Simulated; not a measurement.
# C3H5In at 11 levels of theory: results, times and hardware

C3H5In has 9 atoms, and is taken here as neutral and with spin multiplicity 1. A run at the CCSD(T)/def2-TZVPP level (213 basis functions) finished in 2.0 min, on 2 threads of an Arm Neoverse V2. Every run below took under five minutes.

Neighbour distances: C–C 1.21 to 1.45 Å, In–H 1.85 Å, C–H 1.06 to 1.09 Å. No bond of normal length joins C3H4 and InH, which come within 2.78 Å. Single points, run with an electronic-structure code. Settings: core potential. Each run used 2 threads of an Arm Neoverse V2.

| Method | Basis | Energy (hartree) | Correlation energy (hartree) | HOMO–LUMO gap (eV) | Dipole (D) | Wall time | Notes |
| --- | --- | --- | --- | --- | --- | --- | --- |
| LDA | def2-TZVPP (213 functions) | −305.98870 | – | 2.35 | – | 1.4 s |  |
| BLYP-D4 | def2-TZVPP (213 functions) | −307.34797 | – | 2.38 | – | 2.7 s |  |
| B97M-V | def2-TZVPP (213 functions) | −307.43080 | – | 2.52 | – | 12 s |  |
| r²SCAN-D4 | def2-TZVPP (213 functions) | −307.41676 | – | 2.83 | 1.89 | 5.5 s | also forces |
| HSE06-D4 | def2-TZVPP (213 functions) | −307.26769 | – | 3.24 | – | 3.4 s |  |
| LC-ωPBE | def2-TZVPP (213 functions) | −307.35179 | – | 8.06 | – | 3.2 s |  |
| PBE0-D4 | def2-TZVPP (213 functions) | −307.27660 | – | 3.98 | – | 3.1 s |  |
| PBE-QIDH | def2-TZVPP (213 functions) | −307.04237 | – | – | – | 7.0 s | 7 frozen orbitals |
| MP2 | def2-QZVPP (403 functions) | −306.68162 | −0.98613 | – | – | 22 s | 7 frozen orbitals |
| RPA@PBE | def2-TZVPP (213 functions) | −306.84559 | −1.20260 | – | – | 7.5 s | 7 frozen orbitals |
| CCSD(T) | def2-TZVPP (213 functions) | −306.50989 | −0.82056 | – | – | 2.0 min | 7 frozen orbitals |

On like hardware and at like settings, PBE-QIDH/def2-TZVPP took about 5.0 times as long as LDA/def2-TZVPP, RPA@PBE/def2-TZVPP about 5.4 times and CCSD(T)/def2-TZVPP about 86 times. No ratio to LDA/def2-TZVPP is drawn for r²SCAN-D4/def2-TZVPP or MP2/def2-QZVPP, since the runs differ in settings.

The CCSD(T)/def2-TZVPP run was launched with `dft run in.yaml --threads 2 --pin off --events-out ev --progress --plain --max-ram 4352MiB`.

Times are wall-clock times, each measured once on a host shared with other jobs, which makes it rough. The times of the program are those of a development build of December 2026. Unless noted, its times include a search for a lower state from other starts. The results hold for the settings shown, and need not be converged.
